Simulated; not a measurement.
LiBHO: results and run times by method

LiBHO has 4 atoms, and is taken here with a charge of +1 and with spin multiplicity 1. A run at the CCSD(T)/def2-TZVPP level (95 basis functions) took 0.90 s, on 2 threads of an AMD EPYC 9R45 (Zen 5). Every run below took under ten seconds.

Neighbour distances: B–O 1.34 Å, Li–O 1.97 Å, O–H 0.98 Å. Single points, run with an electronic-structure code. Settings: def2-TZVPP (95 functions). Each run used 2 threads of an AMD EPYC 9R45 (Zen 5).

Method     Energy (hartree)  Correlation energy (hartree)  HOMO–LUMO gap (eV)  Wall time  Notes
PBE-D4     −107.83451        –                             –                   0.30 s
r²SCAN-D4  −107.92062        –                             –                   0.55 s
B3LYP-D4   −107.99641        –                             –                   0.30 s
PBE0-D4    −107.84394        –                             5.70                0.30 s
ωB97M-V    −107.95075        –                             –                   0.90 s
CCSD(T)    −107.78114        −0.37395                      –                   0.90 s     2 frozen orbitals

No ratio to PBE-D4 is drawn for the higher levels, because of a very short run.

The CCSD(T) run was launched with:
    dft run in.yaml --threads 2 --pin off --events-out ev --progress --plain --max-ram 4352MiB

Each time is the wall time of a single run on a host shared with other jobs, which makes it rough. The program was a development build of December 2026, and later builds may differ in speed. Unless noted, its times include a search for a lower state from other starts. The results hold for the settings shown, and need not be converged.
